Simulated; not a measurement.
# How long does RPA@PBE take for C4H4CoN4O2?

C4H4CoN4O2 has 15 atoms, and is taken here with a charge of −1 and with spin multiplicity 1. A run at the RPA@PBE/def2-SVPD level (272 basis functions) took 34 s, on 4 threads of an AMD EPYC 7R43 (Zen 3), building on an earlier run. Every run below took under a minute.

Neighbour distances: Co–O 2.00 Å, Co–C 1.91 Å, C–N 1.18 Å, O–H 0.99 Å. Single points, run with an electronic-structure code. Settings: no search from other starts. Each run used 4 threads of an AMD EPYC 7R43 (Zen 3).

| Method | Basis | Energy (hartree) | Correlation energy (hartree) | HOMO–LUMO gap (eV) | Wall time | Notes |
| --- | --- | --- | --- | --- | --- | --- |
| PBE-D4 | def2-SVPD (272 functions) | −1905.83010 | – | 1.72 | 10 s | started from an earlier run |
| r²SCAN-D3(BJ)-ATM | def2-TZVPD (460 functions) | −1907.10104 | – | – | 18 s | also forces |
| HF | 6-31G (125 functions) | −1902.25448 | – | 14.40 | 5.5 s | started from an earlier run |
| B3LYP-D4 | 6-31G (125 functions) | −1906.82856 | – | 4.70 | 7.5 s | started from an earlier run |
| PBE0-D4 | def2-SVPD (272 functions) | −1905.77110 | – | 5.37 | 20 s | started from an earlier run |
| MP2 | def2-SVPD (272 functions) | −1904.18973 | −2.08085 | – | 41 s | 15 frozen orbitals; started from an earlier run |
| RPA@PBE | def2-SVPD (272 functions) | −1905.05162 | −3.19710 | – | 34 s | 15 frozen orbitals; started from an earlier run |

No ratio to PBE-D4/def2-SVPD is drawn for the higher levels, because of different settings or a start from an earlier run.

The RPA@PBE/def2-SVPD run was launched with `dft run in.yaml --threads 4 --pin off --events-out ev --progress --plain --max-ram 9574MiB`.

Times are wall-clock times, each measured once on a shared host, where other jobs can slow it. The times of the program are those of a development build of December 2026. Results belong to these settings; their convergence is not shown here.
